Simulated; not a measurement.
# LiGa16N16 at 2 levels of theory: results, times and hardware

The system is a supercell of composition LiGa16N16 with a charge of +1 per cell. A run at the r²SCANh level (33 atoms, 1×1×1 k mesh) needed 20 s, on 8 threads of an Arm Neoverse V1. Every run below took under a minute.

Cell: 33 atoms, edges of 6.437, 6.437 and 10.487 Å, angles of 90°, 90° and 120°, 11.40 Å³ per atom. Single point with forces, computed with an electronic-structure code. Settings: plane waves to 500 eV with PAW (an earlier set); a 1×1×1 k mesh; no spin polarisation. r²SCANh took 20 s on 8 threads of an Arm Neoverse V1. Result: gap 2.82 eV, largest force 0.111 eV/Å.

Starting cell: 33 atoms, edges of 6.437, 6.437 and 10.487 Å, angles of 90°, 90° and 120°, 11.40 Å³ per atom. Its atoms' positions may differ from those above. Relaxation of the atoms, computed with an electronic-structure code. Settings: plane waves to 420 eV with PAW (an earlier set); a 1×1×1 k mesh; no spin polarisation. PBE took 6.3 s on 8 threads of an Arm Neoverse V1. Result: gap 1.56 eV.

The r²SCANh run was launched with `dft run input.yaml --threads 8 --pin off --max-ram 18841MiB --backend cpu --events-out ev --progress --plain --runs-dir out`.

Each time is the wall time of a single run on a shared host, where other jobs can slow it. The times of the program are those of a development build of December 2026. Gaps lie between the cell's highest filled and lowest empty level on the k mesh. The 1×1×1 mesh is coarse, and a denser one would cost more. The results hold for the settings shown, and need not be converged.
